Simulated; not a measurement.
# What r²SCAN and CCSD(T) cost for GeNH3Se

GeNH3Se (SMILES [NH2][Ge]#[SeH]) has 6 atoms, and is taken here as neutral and with spin multiplicity 1. A run at the CCSD(T)/def2-TZVP level (145 basis functions) finished in 39 s, on 2 threads of an Arm Neoverse V1.

Neighbour distances: Ge–Se 2.40 Å, Ge–N 1.82 Å, Se–H 1.47 Å, N–H 1.02 Å. Single points, run with an electronic-structure code. Hardware for each run: 2 threads of an Arm Neoverse V1.
- PBE0 (def2-TZVPD, 175 functions; also forces): 6.6 s; energy −4534.57375 hartree, HOMO–LUMO gap 5.25 eV, dipole 2.41 D
- CCSD(T) (def2-TZVP, 145 functions; 19 frozen orbitals): 39 s; energy −4532.23011 hartree, correlation energy −0.75681 hartree

No ratio is drawn from the two times, since the runs differ in settings.

Another geometry was used too. Neighbour distances: Ge–Se 2.43 Å, Ge–N 1.81 Å, Se–H 1.43 Å, N–H 1.01 Å. Single point, run with an electronic-structure code. Settings: def2-SVP (93 functions); no search from other starts. r²SCAN-D4 took 1.6 s on 2 threads of an Arm Neoverse V1. Result: energy −4534.51690 hartree.

The CCSD(T)/def2-TZVP run was launched with `dft run input.yaml --threads 2 --pin off --max-ram 4350MiB --events-out events.jsonl --progress --plain --runs-dir runs`.

Times are wall-clock times, each measured once on a host shared with other jobs, which makes it rough. The program was a development build of December 2026, and later builds may differ in speed. Unless noted, its times include a search for a lower state from other starts. Results belong to these settings; their convergence is not shown here.
